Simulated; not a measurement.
# CH6Cl2Si: results and run times by method

CH6Cl2Si has 10 atoms, and is taken here as neutral and with spin multiplicity 1. A run at the CCSD(T)/def2-TZVPP level (241 basis functions) needed 1.8 min, on 4 threads of an Arm Neoverse V1. Every run below took under five minutes.

Neighbour distances include: Si–Cl 2.06 Å, Si–C 1.85 Å, Cl–H 1.28 Å, Si–H 1.48 to 1.49 Å. No bond of normal length joins CH5ClSi and HCl, which come within 2.19 Å. The geometry need not be a minimum. Single points, run with an electronic-structure code. Hardware for each run: 4 threads of an Arm Neoverse V1.

| Method | Basis | Energy (hartree) | Correlation energy (hartree) | HOMO–LUMO gap (eV) | Wall time | Notes |
| --- | --- | --- | --- | --- | --- | --- |
| LDA | def2-TZVPP (241 functions) | −1247.16432 | – | – | 1.2 s |  |
| PBE-D4 | def2-TZVPP (241 functions) | −1251.13593 | – | – | 1.9 s |  |
| B97M-V | def2-TZVPP (241 functions) | −1251.41417 | – | – | 9.0 s |  |
| r²SCAN-D4 | def2-TZVPP (241 functions) | −1251.61045 | – | – | 4.1 s |  |
| HF | STO-3G (38 functions) | −1235.70377 | – | – | 0.10 s |  |
| B3LYP-D4 | def2-TZVPP (241 functions) | −1251.79495 | – | – | 2.7 s |  |
| PBE0-D4 | def2-TZVPP (241 functions) | −1251.25123 | – | 8.76 | 3.3 s |  |
| ωB97M-V | def2-TZVPP (241 functions) | −1251.62055 | – | – | 8.5 s |  |
| B2PLYP | def2-TZVPP (241 functions) | −1251.30032 | – | – | 4.9 s | 16 frozen orbitals |
| MP2 | def2-QZVPP (447 functions) | −1250.21390 | −0.76484 | – | 18 s | 16 frozen orbitals |
| RPA@PBE | def2-TZVPP (241 functions) | −1250.58415 | −1.22023 | – | 4.6 s | 16 frozen orbitals |
| CCSD(T) | def2-TZVPP (241 functions) | −1250.21171 | −0.79954 | – | 1.8 min | 16 frozen orbitals |

On like hardware and at like settings, B2PLYP/def2-TZVPP took about 2.7 times as long as PBE-D4/def2-TZVPP, RPA@PBE/def2-TZVPP about 2.5 times and CCSD(T)/def2-TZVPP about 59 times. No ratio to PBE-D4/def2-TZVPP is drawn for MP2/def2-QZVPP, since the runs differ in settings.

The CCSD(T)/def2-TZVPP run was launched with `dft run in.yaml --threads 4 --pin off --events-out ev --progress --plain --max-ram 9574MiB`.

Each time is the wall time of a single run on a shared host, where other jobs can slow it. The times of the program are those of a development build of December 2026. Unless noted, its times include a search for a lower state from other starts. The results hold for the settings shown, and need not be converged.
